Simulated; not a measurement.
# ZnAl15O23 at 4 levels of theory: results, times and hardware

The system is a supercell of composition ZnAl15O23. A run at the HSE06 level (39 atoms, 1×1×1 shifted k mesh) finished in 44 s, on 8 threads of an Arm Neoverse V2. Every run below took under a minute.

Cell: 39 atoms, edges of 5.181, 10.361 and 10.361 Å, angles of 55.3°, 8.98 Å³ per atom. Single points with forces, run with an electronic-structure code. Settings: spin-polarised; total moment held. Hardware for each run: 8 threads of an Arm Neoverse V2.

| Method | Basis | k mesh | Gap (eV) | Largest force (eV/Å) | Net moment (μB) | Wall time |
| --- | --- | --- | --- | --- | --- | --- |
| LDA | PAW (an earlier set), 420 eV | 1×1×1 shifted | 0.64 | 0.351 | 1.00 | 3.4 s |
| PBE | PAW (an earlier set), 420 eV | 2×2×2 shifted | 0.99 | 0.038 | 1.00 | 11 s |
| r²SCAN | PAW (an earlier set), 500 eV | 1×1×1 shifted | 1.61 | 0.254 | 1.00 | 8.4 s |
| HSE06 | PAW (an earlier set), 420 eV | 1×1×1 shifted | 2.27 | 0.379 | 1.00 | 44 s |

No ratio to PBE is drawn for r²SCAN or HSE06, since the runs differ in settings. From LDA to HSE06 the gap goes from 0.64 to 2.27 eV.

The HSE06 run was launched with `dft run input.yaml --threads 8 --pin off --max-ram 18841MiB --backend cpu --events-out ev --progress --plain --runs-dir out`.

Times are wall-clock times, each measured once on a shared host, where other jobs can slow it. The program was a development build of December 2026, and later builds may differ in speed. With spin, its times can include a search for a lower state. Gaps lie between the cell's highest filled and lowest empty level on the k mesh. The 1×1×1 and 2×2×2 meshes are coarse, and a denser one would cost more. The results hold for the settings shown, and need not be converged.
